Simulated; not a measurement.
# How long does CCSD(T) take for GaPH2F?

GaPH2F (SMILES [F][Ga][PH2]) has 5 atoms, and is taken here as neutral and with spin multiplicity 2. A run at the CCSD(T)/def2-SVP level (74 basis functions) finished in 12 s, on 1 thread of an Arm Neoverse V1. Every run below took under a minute.

Neighbour distances: Ga–P 2.48 Å, Ga–F 1.78 Å, P–H 1.43 Å. Single points, computed with an electronic-structure code. Settings: unrestricted. Each one ran with 1 thread of an Arm Neoverse V1.
- PBE0 (def2-TZVPD, 155 functions; also forces): 12 s; energy −2366.85538 hartree, dipole 2.58 D
- MP2 (def2-TZVPP, 149 functions; 15 frozen orbitals): 6.0 s; energy −2365.28680 hartree, correlation energy −0.60656 hartree
- CCSD(T) (def2-SVP, 74 functions; 15 frozen orbitals): 12 s; energy −2364.71302 hartree, correlation energy −0.53019 hartree

No ratio to PBE0/def2-TZVPD is drawn for MP2/def2-TZVPP or CCSD(T)/def2-SVP, since the runs differ in settings.

Another geometry was used too. Neighbour distances: Ga–P 2.63 Å, Ga–F 1.81 Å, P–H 1.40 Å. Single point, computed with an electronic-structure code. Settings: def2-SVP (74 functions); unrestricted; no search from other starts. r²SCAN-D4 took 4.2 s on 1 thread of an Arm Neoverse V1. Result: energy −2366.76099 hartree.

The CCSD(T)/def2-SVP run was launched with `dft run input.yaml --threads 1 --pin off --max-ram 2610MiB --events-out events.jsonl --progress --plain --runs-dir runs`.

Times are wall-clock times, each measured once on a host shared with other jobs, which makes it rough. The times of the program are those of a development build of December 2026. Unless noted, its times include a search for a lower state from other starts. The results hold for the settings shown, and need not be converged.
